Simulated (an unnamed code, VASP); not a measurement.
# SiO2: results and run times by method

The system is a crystal of composition SiO2. A run at the G₀W₀@PBE level (6 atoms, 4×4×6 k mesh) took 12 s in the unnamed code, on one NVIDIA H100 GPU and 2 threads of an AMD EPYC 7R13 (Zen 3).

Cell: 6 atoms, space group P4_2/mnm, edges of 4.233, 4.233 and 2.693 Å, angles of 90°, 8.04 Å³ per atom. Single points, computed with the unnamed code. Settings: a 4×4×6 k mesh; no spin polarisation.

| Method | Basis | Gap (eV) | Pressure (GPa) | Largest force (eV/Å) | Wall time | Hardware | Notes |
| --- | --- | --- | --- | --- | --- | --- | --- |
| PBE | PAW, 420 eV | 5.03 | −0.1 | 0.012 | 4.6 s | 1 thread, AMD EPYC 7571 | also forces and stress |
| r²SCAN | PAW, 500 eV | 5.97 | −9.6 | 0.100 | 7.5 s | 1 thread, Intel Xeon at 2.5 GHz (Skylake/Cascade Lake) | also forces and stress |
| HSE06 | PAW, 420 eV | 7.10 | −11.4 | 0.164 | 15 s | 1 × NVIDIA H100 + 2 threads, AMD EPYC 7R13 (Zen 3) | also forces, stress, bands on a path and fields on a grid |
| PBE0 | PAW, 420 eV | 7.87 | −11.5 | 0.164 | 17 s | 1 × NVIDIA H100 + 2 threads, AMD EPYC 7R13 (Zen 3) | also forces, stress and bands on a path |
| G₀W₀@HSE06 | PAW, 420 eV | 8.46 | – | – | 29 s | 1 × NVIDIA H100 + 2 threads, AMD EPYC 7R13 (Zen 3) | 109 empty bands; screening to 100 eV; contour deformation |
| G₀W₀@PBE | PAW, 420 eV | 7.84 | – | – | 12 s | 1 × NVIDIA H100 + 2 threads, AMD EPYC 7R13 (Zen 3) | 242 empty bands; screening to 170 eV; contour deformation |

No ratio to PBE is drawn for the higher levels, since the runs differ in hardware and settings. From PBE to HSE06 the gap goes from 5.03 to 7.10 eV. The 8.46 eV of G₀W₀@HSE06 is a quasiparticle gap; its starting point has 7.10 eV.

The cell is the same as above. Single points, computed with VASP 6.6.1. Settings: a 4×4×6 k mesh; no spin polarisation.

| Method | Basis | Gap (eV) | Pressure (GPa) | Largest force (eV/Å) | Hardware | Notes |
| --- | --- | --- | --- | --- | --- | --- |
| PBE | PAW (O, Si), 600 eV | 5.02 | −0.4 | 0.006 | 1 MPI rank, AMD EPYC 7R13 (Zen 3) | also forces and stress |
| r²SCAN | PAW (O, Si), 520 eV | 5.96 | −9.3 | 0.078 | 1 MPI rank, Intel Xeon 6975P-C (Granite Rapids) | also forces and stress |
| PBE0 | PAW (O, Si), 520 eV | 7.86 | −11.5 | 0.149 | 4 MPI ranks, Intel Xeon Platinum 8259CL (Cascade Lake) | also forces and stress |
| evGW₀@PBE | PAW (O_GW, Si_GW), 500 eV | 8.21 | – | – | 4 MPI ranks, Intel Xeon Platinum 8488C (Sapphire Rapids) | 326 bands; screening to 200 eV; 4 iterations; PRECFOCK = Fast |

The 8.21 eV of evGW₀@PBE is a quasiparticle gap; its starting point has 5.02 eV.

The starting cell is the same as above. Relaxations of cell and atoms, run with VASP 6.6.1. Settings: plane waves to 600 eV with PAW (O, Si); a 6×6×8 k mesh; no spin polarisation.

| Method | Relaxed volume (Å³/atom) | Gap (eV) | Hardware |
| --- | --- | --- | --- |
| PBE | 8.03 | 5.04 | 1 MPI rank, Intel Xeon Platinum 8488C (Sapphire Rapids) |
| r²SCAN | 7.78 | 6.52 | 1 MPI rank, Intel Xeon |

The cell relaxes to 7.78 Å³ per atom with r²SCAN, against 8.03 with PBE.

Each step of the r²SCAN (VASP, relaxation) run was launched with `mpirun -np 1 vasp_std > vasp.out`.

Each time is the wall time of a single run on a host shared with other jobs, which makes it rough. Other jobs may have used the GPU too. The times of the unnamed code are those of a development build of December 2026. Gaps are read on the k mesh, which can miss the band edges. Results belong to these settings; their convergence is not shown here.
